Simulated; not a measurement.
# What PBE and CCSD(T) cost for Cu2Al4

Cu2Al4 has 6 atoms, and is taken here with a charge of −1 and with spin multiplicity 2. A run at the CCSD(T)/def2-SVPD level (164 basis functions) needed 2.2 min, on 4 threads of an Arm Neoverse V2, building on an earlier run. Every run below took under five minutes.

Neighbour distances: Cu–Cu 2.52 Å, Cu–Al 2.47 to 2.70 Å, Al–Al 2.56 to 2.58 Å. Single points, computed with an electronic-structure code. Settings: unrestricted; no search from other starts. Hardware for each run: 4 threads of an Arm Neoverse V2.

| Method | Basis | Energy (hartree) | Correlation energy (hartree) | Wall time | Notes |
| --- | --- | --- | --- | --- | --- |
| PBE-D4 | def2-TZVPD (268 functions) | −4249.93508 | – | 16 s | started from an earlier run |
| revPBE-D4 | def2-TZVPD (268 functions) | −4250.55031 | – | 15 s | started from an earlier run |
| r²SCAN-D4 | def2-TZVPD (268 functions) | −4250.79637 | – | 1.9 min | started from an earlier run; also forces |
| HF | def2-TZVPD (268 functions) | −4245.52377 | – | 2.9 min | started from an earlier run |
| B3LYP-D4 | 6-31G (106 functions) | −4250.29791 | – | 7.5 s |  |
| PBE0-D4 | def2-TZVPD (268 functions) | −4249.97227 | – | 39 s | started from an earlier run |
| MP2 | def2-TZVPD (268 functions) | −4246.74263 | −1.21885 | 40 s | 38 frozen orbitals; started from an earlier run |
| RPA@PBE | def2-TZVPD (268 functions) | −4247.07161 | −1.71505 | 25 s | 38 frozen orbitals; started from an earlier run |
| CCSD(T) | def2-SVPD (164 functions) | −4245.72535 | −0.98209 | 2.2 min | 38 frozen orbitals; started from an earlier run |

No ratio to PBE-D4/def2-TZVPD is drawn for the higher levels, because of different settings or a start from an earlier run. ⟨S²⟩ of the unrestricted determinant reaches 2.21, against 0.75 for a pure spin state. The T1 diagnostic reaches 0.081, so coupled cluster is less dependable here than usual.

The CCSD(T)/def2-SVPD run was launched with `dft run in.yaml --threads 4 --pin off --events-out ev --progress --plain --max-ram 4787MiB`.

Times are wall-clock times, each measured once on a host shared with other jobs, which makes it rough. The program was a development build of December 2026, and later builds may differ in speed. The results hold for the settings shown, and need not be converged.
